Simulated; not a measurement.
# The cost of calculations on InGaH3O2

InGaH3O2 has 7 atoms, and is taken here as neutral and with spin multiplicity 2. A run at the r²SCAN-D4/def2-SVP level (101 basis functions) took 5.4 s, on 2 threads of an Arm Neoverse V2. Every run below took under a minute.

Neighbour distances: In–O 2.09 to 2.55 Å, Ga–O 1.80 Å, In–H 2.13 Å, O–H 0.95 to 0.96 Å. Single points, run with an electronic-structure code. Settings: unrestricted. Hardware for each run: 2 threads of an Arm Neoverse V2.

| Method | Basis | Energy (hartree) | Wall time | Notes |
| --- | --- | --- | --- | --- |
| r²SCAN-D4 | def2-SVP (101 functions) | −2266.86796 | 5.4 s | no search from other starts; core potential |
| HF | STO-3G (58 functions) | −7733.18645 | 25 s |  |

No cost ratio is given, since the runs differ in settings. ⟨S²⟩ of the unrestricted determinant reaches 1.80, against 0.75 for a pure spin state.

The r²SCAN-D4/def2-SVP run was launched with `dft run input.yaml --threads 2 --pin off --max-ram 4350MiB --events-out events.jsonl --progress --plain --runs-dir runs`.

Each time is the wall time of a single run on a shared host, where other jobs can slow it. The times of the program are those of a development build of December 2026. Unless noted, its times include a search for a lower state from other starts. Results belong to these settings; their convergence is not shown here.
